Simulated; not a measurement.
# What PBE and r²SCAN cost for Ba2CdTl

The system is a crystal of composition Ba2CdTl. A relaxation of cell and atoms at the r²SCAN level (4 atoms, 10×10×10 k mesh) needed 68 s, on 1 thread of an Arm Neoverse V2. Every run below took under five minutes.

Starting cell: 4 atoms, space group Fm-3m, edges of 6.016 Å, angles of 60°, 38.48 Å³ per atom. Relaxations of cell and atoms, computed with an electronic-structure code. Settings: a 10×10×10 k mesh; no spin polarisation.

| Method | Basis | Relaxed volume (Å³/atom) | Gap (eV) | Wall time | Hardware |
| --- | --- | --- | --- | --- | --- |
| PBE | PAW, 420 eV | 38.99 | none | 50 s | 1 thread, Arm Neoverse V1 |
| r²SCAN | PAW, 500 eV | 38.32 | none | 68 s | 1 thread, Arm Neoverse V2 |

No ratio is drawn from the two times, since the runs differ in hardware and settings.

The r²SCAN run was launched with `dft run input.yaml --threads 1 --pin off --max-ram 2560MiB --backend cpu --events-out ev --progress --plain --runs-dir out`.

Times are wall-clock times, each measured once on a host shared with other jobs, which makes it rough. The times of the program are those of a development build of December 2026. The results hold for the settings shown, and need not be converged.
